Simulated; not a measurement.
# Timings for Hf18AlC3H9O36: PBE, HSE06 and more

The system is a slab of composition Hf18AlC3H9O36. A run at the HSE06-D3(BJ) level (67 atoms, 1×1×1 k mesh) took 19 s, on one NVIDIA H100 GPU and 4 threads of an AMD EPYC 7R13 (Zen 3). Every run below took under a minute.

Cell: 67 atoms, edges of 10.776, 10.776 and 19.899 Å, angles of 90°, 90° and 60°. Single points, run with an electronic-structure code. Settings: a 1×1×1 k mesh; no spin polarisation. Each one ran with one NVIDIA H100 GPU and 4 threads of an AMD EPYC 7R13 (Zen 3).

| Method | Basis | Gap (eV) | Largest force (eV/Å) | Wall time | Notes |
| --- | --- | --- | --- | --- | --- |
| PBE-D3(BJ) | PAW, 420 eV | 3.37 | 0.521 | 5.7 s | also forces |
| r²SCAN+rVV10 | PAW, 500 eV | 3.78 | 0.722 | 12 s | also forces |
| HSE06-D3(BJ) | PAW, 420 eV | 4.84 | – | 19 s |  |

No ratio to PBE-D3(BJ) is drawn for r²SCAN+rVV10 or HSE06-D3(BJ), since the runs differ in settings. The gap is 1.47 eV wider with HSE06-D3(BJ) than with PBE-D3(BJ). The forces show that the atoms are well away from equilibrium.

Each time is the wall time of a single run on a shared host, where other jobs can slow it. Other jobs may have used the GPU too. The program was a development build of December 2026, and later builds may differ in speed. Gaps lie between the cell's highest filled and lowest empty level on the k mesh. The results hold for the settings shown, and need not be converged.
